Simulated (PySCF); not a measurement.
AgHO2: results and run times by method

AgHO2 has 4 atoms, and is taken here as neutral and with spin multiplicity 1. A run at the CAM-B3LYP-D3(BJ)/ma-def2-TZVP level (120 basis functions) finished in 3.1 s in PySCF, on 1 thread of an Arm Neoverse V2. Every run below took under ten seconds.

Neighbour distances: Ag–O 2.07 Å, O–O 1.42 Å, O–H 0.97 Å. Single points, run with PySCF 2.14.0 (with in-house routines). Settings: ma-def2-TZVP (120 functions); density fitting; core potential. Hardware for each run: 1 thread of an Arm Neoverse V2.

Method            Energy (hartree)  HOMO–LUMO gap (eV)  Dipole (D)  Wall time
LDA               −296.67548        1.25                2.86        4.7 s
OPBE              −298.20839        1.33                3.40        5.3 s
HF                −296.35261        8.46                6.82        0.73 s
CAM-B3LYP-D3(BJ)  −297.90344        5.05                4.81        3.1 s
LC-ωPBE           −297.91105        7.28                5.54        5.6 s
ωB97X-D3(BJ)      −298.04645        6.92                5.29        2.9 s

On like hardware and at like settings, LC-ωPBE took about 1.2 times as long as LDA. No ratio to LDA is drawn for ωB97X-D3(BJ), because of a very short run.

Times are wall-clock times, each measured once on a shared host, where other jobs can slow it. Results belong to these settings; their convergence is not shown here.
